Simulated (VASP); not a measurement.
# The cost of calculations on LaAl15N16

The system is a supercell of composition LaAl15N16. A run at the r²SCAN level (32 atoms, 4×4×2 k mesh) took 24 min in VASP, with 1 MPI rank on an Intel Xeon Platinum 8488C (Sapphire Rapids).

Cell: 32 atoms, edges of 6.226, 6.226 and 9.962 Å, angles of 90°, 90° and 120°, 10.45 Å³ per atom. Single points with forces and stress, computed with VASP 6.6.1. Settings: a 4×4×2 k mesh; no spin polarisation.

| Method | Basis | Gap (eV) | Pressure (GPa) | Largest force (eV/Å) | Wall time | Hardware | Notes |
| --- | --- | --- | --- | --- | --- | --- | --- |
| PBE | PAW (Al, La, N), 520 eV | 2.82 | 14.4 | 0.032 | 12 min | 1 MPI rank, AMD EPYC 7R43 (Zen 3) | also fields on a grid |
| r²SCAN | PAW (Al, La, N), 580 eV | 3.36 | 10.2 | 0.118 | 24 min | 1 MPI rank, Intel Xeon Platinum 8488C (Sapphire Rapids) | also field gradients |

No cost ratio is given, since the runs differ in hardware and settings. The time of r²SCAN includes a first step with PBE, which took 6.1 min.

Each step of the r²SCAN run was launched with `mpirun -np 1 vasp_std > vasp.out`.

Each time is the wall time of a single run on a shared host, where other jobs can slow it. Gaps lie between the cell's highest filled and lowest empty level on the k mesh. The results hold for the settings shown, and need not be converged.
